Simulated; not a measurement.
# AlBH6O2: results and run times by method

AlBH6O2 has 10 atoms, and is taken here as neutral and with spin multiplicity 1. A geometry optimisation at the CAM-B3LYP-D4/def2-SVP level (90 basis functions) took 33 s, on 4 threads of an Arm Neoverse V1.

Neighbour distances at the start include: Al–O 1.71 Å, B–O 1.34 Å, Al–H 1.57 to 1.58 Å, O–H 0.96 to 0.98 Å. No bond of normal length joins BH3O and AlH3O, which come within 1.86 Å. Geometry optimisation, run with an electronic-structure code. Settings: def2-SVP (90 functions). CAM-B3LYP-D4 took 33 s on 4 threads of an Arm Neoverse V1. Result: energy −421.17690 hartree, dipole 1.76 D.

Neighbour distances at the start include: Al–O 1.77 Å, B–O 1.39 Å, Al–H 1.60 Å, O–H 0.98 to 0.99 Å. No bond of normal length joins BH3O and AlH3O, which come within 2.10 Å. Geometry optimisation, computed with an electronic-structure code. Settings: 6-31G* (76 functions). PBE-D4 took 43 s on 1 thread of an Arm Neoverse V2. Result: energy −421.04366 hartree, dipole 1.59 D.

The CAM-B3LYP-D4/def2-SVP run was launched with `dft run input.yaml --threads 4 --pin off --max-ram 5120MiB --backend cpu --events-out ev --progress --plain --runs-dir out`.

Each time is the wall time of a single run on a shared host, where other jobs can slow it. The times of the program are those of a development build of December 2026. Unless noted, its times include a search for a lower state from other starts. The results hold for the settings shown, and need not be converged.
